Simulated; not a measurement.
How long does r²SCAN take for CH4BeGeSi?

CH4BeGeSi has 8 atoms, and is taken here as neutral and with spin multiplicity 1. A run at the r²SCAN-D4/def2-SVP level (93 basis functions) finished in 1.5 s, on 2 threads of an Arm Neoverse V2. Every run below took under ten seconds.

Neighbour distances include: Ge–C 1.78 Å, Si–C 1.77 Å, Be–Si 2.16 Å, Si–H 1.50 Å. No bond of normal length joins CH2BeGeSi, H and H, which come within 0.79 Å. Single points, computed with an electronic-structure code. Hardware for each run: 2 threads of an Arm Neoverse V2.

Method     Basis                    Energy (hartree)  Wall time  Notes
r²SCAN-D4  def2-SVP (93 functions)  −2421.12504       1.5 s      no search from other starts
HF         STO-3G (41 functions)    −2391.27555       0.24 s

No cost ratio is given, since the runs differ in settings.

The r²SCAN-D4/def2-SVP run was launched with:
    dft run input.yaml --threads 2 --pin off --max-ram 4350MiB --events-out events.jsonl --progress --plain --runs-dir runs

Times are wall-clock times, each measured once on a shared host, where other jobs can slow it. The program was a development build of December 2026, and later builds may differ in speed. Unless noted, its times include a search for a lower state from other starts. The results hold for the settings shown, and need not be converged.
